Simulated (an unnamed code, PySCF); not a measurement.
# What CCSD(T) cost for C4H8Cl

C4H8Cl has 13 atoms, and is taken here with a charge of +1 and with spin multiplicity 1. A run at the CCSD(T)/def2-SVP level (114 basis functions) needed 2.5 min in PySCF, on 1 thread of an Intel Xeon at 2.5 GHz (Skylake/Cascade Lake).

Neighbour distances: C–Cl 1.81 to 2.01 Å, C–C 1.47 to 1.48 Å, C–H 1.09 Å. Single points, computed with PySCF 2.14.0. Each one ran with 1 thread of an Intel Xeon at 2.5 GHz (Skylake/Cascade Lake).
- HF (def2-SVP, 114 functions; also forces): 36 s; energy −615.07524 hartree, HOMO–LUMO gap 15.50 eV
- B3LYP (6-31G*, 95 functions; Cartesian functions; also forces): 79 s; energy −617.12888 hartree, HOMO–LUMO gap 7.32 eV
- PBE0 (def2-SVP, 114 functions; also forces): 1.7 min; energy −616.52552 hartree, HOMO–LUMO gap 7.84 eV
- CCSD(T) (def2-SVP, 114 functions; 9 frozen orbitals): 2.5 min; energy −615.84727 hartree, correlation energy −0.77203 hartree

On like hardware and at like settings, PBE0/def2-SVP took about 2.8 times as long as HF/def2-SVP. No ratio to HF/def2-SVP is drawn for B3LYP/6-31G* or CCSD(T)/def2-SVP, since the runs differ in settings.

Neighbour distances: C–Cl 1.81 to 2.01 Å, C–C 1.47 to 1.48 Å, C–H 1.09 Å. Single point, computed with the unnamed code. Settings: def2-SVP (114 functions); no search from other starts. r²SCAN-D4 result: energy −616.74034 hartree.

The CCSD(T)/def2-SVP run was launched with `OMP_NUM_THREADS=1 python job.py`.

Times are wall-clock times, each measured once on a shared host, where other jobs can slow it. The unnamed code was a development build of December 2026. Results belong to these settings; their convergence is not shown here.
